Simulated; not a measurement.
# The cost of calculations on LiAlGeNH7

LiAlGeNH7 has 11 atoms, and is taken here as neutral and with spin multiplicity 1. A run at the CCSD(T)/def2-SVP level (108 basis functions) finished in 9.3 s, on 2 threads of an Arm Neoverse V1. Every run below took under ten seconds.

Neighbour distances include: Al–Ge 2.47 Å, Al–N 1.92 Å, Li–Al 2.30 Å, Li–N 1.96 Å. Single points, run with an electronic-structure code. Hardware for each run: 2 threads of an Arm Neoverse V1.
- PBE0 (def2-TZVPD, 214 functions; also forces): 8.7 s; energy −2385.54862 hartree, HOMO–LUMO gap 5.86 eV, dipole 5.59 D
- MP2 (def2-TZVPP, 238 functions; 15 frozen orbitals): 5.4 s; energy −2383.98974 hartree, correlation energy −0.63335 hartree
- CCSD(T) (def2-SVP, 108 functions; 15 frozen orbitals): 9.3 s; energy −2383.49821 hartree, correlation energy −0.56319 hartree

No ratio to PBE0/def2-TZVPD is drawn for MP2/def2-TZVPP or CCSD(T)/def2-SVP, since the runs differ in settings.

The CCSD(T)/def2-SVP run was launched with `dft run input.yaml --threads 2 --pin off --max-ram 4350MiB --events-out events.jsonl --progress --plain --runs-dir runs`.

Each time is the wall time of a single run on a host shared with other jobs, which makes it rough. The program was a development build of December 2026, and later builds may differ in speed. Unless noted, its times include a search for a lower state from other starts. The results hold for the settings shown, and need not be converged.
